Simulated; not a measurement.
# Timings for C3H10ClPSi: r²SCAN, CCSD(T) and more

C3H10ClPSi (SMILES CCC[SiH](P)Cl) has 16 atoms, and is taken here as neutral and with spin multiplicity 1. A run at the CCSD(T)/def2-SVP level (146 basis functions) needed 18 s, on 4 threads of an Arm Neoverse V2. Every run below took under a minute.

Neighbour distances include: Si–Cl 2.10 Å, Si–P 2.28 Å, Si–C 1.89 Å, C–C 1.53 to 1.54 Å. Single points, computed with an electronic-structure code. Hardware for each run: 4 threads of an Arm Neoverse V2.

| Method | Basis | Energy (hartree) | Correlation energy (hartree) | Wall time | Notes |
| --- | --- | --- | --- | --- | --- |
| MP2 | def2-TZVPP (359 functions) | −1209.74160 | −0.99956 | 7.8 s | 18 frozen orbitals |
| CCSD(T) | def2-SVP (146 functions) | −1209.13450 | −0.89976 | 18 s | 18 frozen orbitals |

No cost ratio is given, since the runs differ in settings.

Another geometry was used too. Neighbour distances include: Si–Cl 2.03 Å, Si–P 2.25 Å, Si–C 1.91 Å, C–C 1.52 to 1.53 Å. Single point, computed with an electronic-structure code. Settings: def2-SVP (146 functions); no search from other starts. r²SCAN-D4 took 1.8 s on 4 threads of an Arm Neoverse V2. Result: energy −1210.86111 hartree.

The CCSD(T)/def2-SVP run was launched with `dft run input.yaml --threads 4 --pin off --max-ram 7830MiB --events-out events.jsonl --progress --plain --runs-dir runs`.

Each time is the wall time of a single run on a shared host, where other jobs can slow it. The times of the program are those of a development build of December 2026. Unless noted, its times include a search for a lower state from other starts. Results belong to these settings; their convergence is not shown here.
